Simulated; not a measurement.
# The cost of calculations on Na3YCl6

The system is a crystal of composition Na3YCl6. A run at the HSE06 level (10 atoms, 4×4×4 k mesh) needed 2.6 min, on 4 threads of an Intel Xeon 6975P-C (Granite Rapids). Every run below took under five minutes.

Cell: 10 atoms, space group R-3, edges of 7.444 Å, angles of 56.1°, 26.55 Å³ per atom. Single points with forces, stress and bands on a path, run with an electronic-structure code. Settings: a 4×4×4 k mesh; no spin polarisation. Hardware for each run: 4 threads of an Intel Xeon 6975P-C (Granite Rapids).

| Method | Basis | Gap (eV) | Pressure (GPa) | Largest force (eV/Å) | Wall time | Notes |
| --- | --- | --- | --- | --- | --- | --- |
| LDA | PAW, 420 eV | 5.11 | −2.2 | 0.201 | 2.1 s |  |
| PBE | PAW, 420 eV | 5.31 | 0.9 | 0.042 | 4.0 s | also fields on a grid |
| r²SCAN | PAW, 500 eV | 5.87 | 0.0 | 0.002 | 5.2 s |  |
| HSE06 | PAW, 420 eV | 6.80 | 0.3 | 0.077 | 2.6 min |  |
| PBE0 | PAW, 420 eV | 7.56 | 0.3 | 0.077 | 2.6 min | also fields on a grid |

On like hardware and at like settings, HSE06 took about 76 times as long as LDA. No ratio to LDA is drawn for r²SCAN or PBE0, since the runs differ in settings. The gap is 1.49 eV wider with HSE06 than with PBE.

Starting cell: 10 atoms, space group R-3, edges of 7.513 Å, angles of 56.6°, 27.63 Å³ per atom. Relaxations of cell and atoms, computed with an electronic-structure code. Settings: no spin polarisation.

| Method | Basis | k mesh | Relaxed volume (Å³/atom) | Gap (eV) | Wall time | Hardware |
| --- | --- | --- | --- | --- | --- | --- |
| PBE-D3(BJ) | PAW, 420 eV | 6×6×6 | 26.08 | 5.34 | 64 s | 2 threads, Arm Neoverse V2 |
| r²SCAN | PAW, 500 eV | 4×4×4 | 26.55 | 5.87 | 23 s | 4 threads, Intel Xeon 6975P-C (Granite Rapids) |

No cost ratio is given, since the runs differ in hardware and settings.

The HSE06 run was launched with `dft run input.yaml --threads 4 --pin off --max-ram 7372MiB --backend cpu --events-out ev --progress --plain --runs-dir out`.

Each time is the wall time of a single run on a host shared with other jobs, which makes it rough. The times of the program are those of a development build of December 2026. Gaps are read on the k mesh, which can miss the band edges. Results belong to these settings; their convergence is not shown here.
